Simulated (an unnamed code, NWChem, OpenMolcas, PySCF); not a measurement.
What CCSD(T) cost for Si2H6O

Si2H6O (SMILES O[SiH2][SiH3]) has 9 atoms, and is taken here as neutral and with spin multiplicity 1. A run at the CCSD(T)/def2-QZVPP level (377 basis functions) took 6.0 s in the unnamed code, on one NVIDIA H100 GPU and 2 threads of an AMD EPYC 7R13 (Zen 3).

Neighbour distances: Si–Si 2.35 Å, Si–O 1.65 Å, Si–H 1.48 to 1.49 Å, O–H 0.96 Å. Single points, computed with the unnamed code.

Method     Basis                       Energy (hartree)  Correlation energy (hartree)  HOMO–LUMO gap (eV)  Dipole (D)  Wall time  Hardware                                            Notes
LDA        def2-TZVPP (199 functions)  −654.98417        –                             5.19                –           1.5 s      2 threads, AMD EPYC 7R13 (Zen 3)
revPBE-D4  def2-TZVPP (199 functions)  −657.76780        –                             5.36                –           1.7 s      2 threads, AMD EPYC 7R13 (Zen 3)
B97M-V     def2-TZVPP (199 functions)  −657.72844        –                             5.82                –           7.5 s      2 threads, AMD EPYC 7R13 (Zen 3)
r²SCAN-D4  def2-TZVPP (199 functions)  −657.80754        –                             5.94                1.17        3.7 s      2 threads, AMD EPYC 7R13 (Zen 3)                    also forces
HF         def2-SVPD (119 functions)   −656.01789        –                             12.85               –           5.1 s      1 thread, Arm Neoverse V1
BHLYP-D4   def2-TZVPP (199 functions)  −657.87114        –                             9.39                –           2.4 s      2 threads, AMD EPYC 7R13 (Zen 3)
HSE06-D4   def2-TZVPP (199 functions)  −657.55656        –                             6.62                –           2.8 s      2 threads, AMD EPYC 7R13 (Zen 3)
PBE0-D4    def2-TZVPP (199 functions)  −657.57418        –                             7.39                –           2.6 s      2 threads, AMD EPYC 7R13 (Zen 3)
PBE-QIDH   def2-TZVPP (199 functions)  −657.39046        –                             –                   –           4.7 s      2 threads, AMD EPYC 7R13 (Zen 3)                    11 frozen orbitals
MP2        def2-SVPD (119 functions)   −656.43074        −0.41285                      –                   –           5.7 s      1 thread, Arm Neoverse V1                           11 frozen orbitals
RPA@PBE    def2-TZVPP (199 functions)  −657.15752        −0.89067                      –                   –           3.5 s      2 threads, AMD EPYC 7R13 (Zen 3)                    11 frozen orbitals
CCSD(T)    def2-TZVPP (199 functions)  −656.87490        −0.56100                      –                   –           2.4 s      1 × NVIDIA H100 + 2 threads, AMD EPYC 7R13 (Zen 3)  11 frozen orbitals
CCSD(T)    def2-QZVPP (377 functions)  −656.93233        −0.59625                      –                   –           6.0 s      1 × NVIDIA H100 + 2 threads, AMD EPYC 7R13 (Zen 3)  11 frozen orbitals

With matching settings and hardware, MP2/def2-SVPD took about 1.1 times as long as HF/def2-SVPD. No ratio to HF/def2-SVPD is drawn for the other higher levels, since the runs differ in hardware and settings.

The geometry is the same as above. Single points, run with PySCF 2.14.0. Each run used 1 thread of an Intel Xeon at 2.7 GHz.

Method   Basis                      Energy (hartree)  Correlation energy (hartree)  HOMO–LUMO gap (eV)  Dipole (D)  Notes
PBE      def2-SVPD (119 functions)  −657.21284        –                             5.35                1.13
r²SCAN   def2-SVPD (119 functions)  −657.51332        –                             6.01                1.17
PBE0     def2-SVPD (119 functions)  −657.27772        –                             7.39                1.18
MP2      STO-3G (29 functions)      −648.65721        −0.11284                      –                   –           11 frozen orbitals; also forces
CCSD(T)  def2-SVPD (119 functions)  −656.49164        −0.47375                      –                   –           11 frozen orbitals

The geometry is the same as above. Single points, run with OpenMolcas 26.06. Settings: def2-SVPD (119 functions). Each run used 1 thread of an Intel Xeon Platinum 8375C (Ice Lake).

Method   Energy (hartree)  Correlation energy (hartree)  HOMO–LUMO gap (eV)  Dipole (D)  Notes
PBE      −657.21284        –                             5.35                1.13        also forces
r²SCAN   −657.51334        –                             6.01                1.17        also forces
HF       −656.01789        –                             12.85               1.29        also forces
PBE0     −657.27772        –                             7.39                1.18        also forces
B2PLYP   −657.28368        –                             –                   –           11 frozen orbitals
MP2      −656.43074        −0.41285                      –                   –           11 frozen orbitals
CCSD(T)  −656.49164        −0.47375                      –                   –           11 frozen orbitals; Cholesky decomposition

The geometry is the same as above. Single points, run with NWChem 7.3.0. Settings: def2-SVPD (119 functions). Each one ran with 1 thread of an Intel Xeon 6975P-C (Granite Rapids).

Method   Energy (hartree)  Correlation energy (hartree)  HOMO–LUMO gap (eV)  Dipole (D)  Notes
PBE      −657.21285        –                             –                   –           also forces
HF       −656.01789        –                             12.85               1.29        also forces
PBE0     −657.27772        –                             7.39                1.18        also forces
MP2      −656.43074        −0.41285                      –                   –           11 frozen orbitals; also forces
CCSD(T)  −656.49164        −0.47375                      –                   –           11 frozen orbitals

No ratio to PBE is drawn for PBE0, MP2 or CCSD(T), because of different settings or possibly different loads on the hosts. MP2 gives 87 % of the correlation energy of CCSD(T).

The CCSD(T)/def2-QZVPP run was launched with:
    dft run in.yaml --threads 2 --pin off --events-out ev --progress --plain --max-ram 22528MiB --backend cuda --devices 0, --max-vram 18GiB

Each time is the wall time of a single run on a host shared with other jobs, which makes it rough. Other jobs may have used the GPU too. The times of the unnamed code are those of a development build of December 2026. Unless noted, its times include a search for a lower state from other starts. Results belong to these settings; their convergence is not shown here.
